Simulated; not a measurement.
What r²SCAN and CCSD(T) cost for C4H7BSSi

C4H7BSSi (SMILES Bc1ccc([SiH3])s1) has 14 atoms, and is taken here as neutral and with spin multiplicity 1. A run at the CCSD(T)/def2-SVP level (141 basis functions) needed 62 s, on 2 threads of an Intel Xeon at 2.5 GHz (Skylake/Cascade Lake).

Neighbour distances include: C–S 1.72 to 1.75 Å, Si–C 1.88 Å, C–C 1.39 to 1.41 Å, B–C 1.52 Å. Single points, run with an electronic-structure code. Hardware for each run: 2 threads of an Intel Xeon at 2.5 GHz (Skylake/Cascade Lake).

Method   Basis                       Energy (hartree)  Correlation energy (hartree)  Wall time  Notes
MP2      def2-TZVPP (337 functions)  −867.79440        −1.03473                      41 s       15 frozen orbitals
CCSD(T)  def2-SVP (141 functions)    −867.25823        −0.93770                      62 s       15 frozen orbitals

No ratio is drawn from the two times, since the runs differ in settings.

Another geometry was used too. Neighbour distances include: C–S 1.72 to 1.75 Å, Si–C 1.88 Å, C–C 1.37 to 1.40 Å, B–C 1.52 Å. Single point, run with an electronic-structure code. Settings: def2-SVP (141 functions); no search from other starts. r²SCAN-D4 took 7.6 s on 2 threads of an Intel Xeon at 2.5 GHz (Skylake/Cascade Lake). Result: energy −868.63706 hartree, HOMO–LUMO gap 3.82 eV.

The CCSD(T)/def2-SVP run was launched with:
    dft run input.yaml --threads 2 --pin off --max-ram 5220MiB --events-out events.jsonl --progress --plain --runs-dir runs

Each time is the wall time of a single run on a host shared with other jobs, which makes it rough. The program was a development build of December 2026, and later builds may differ in speed. Unless noted, its times include a search for a lower state from other starts. The results hold for the settings shown, and need not be converged.
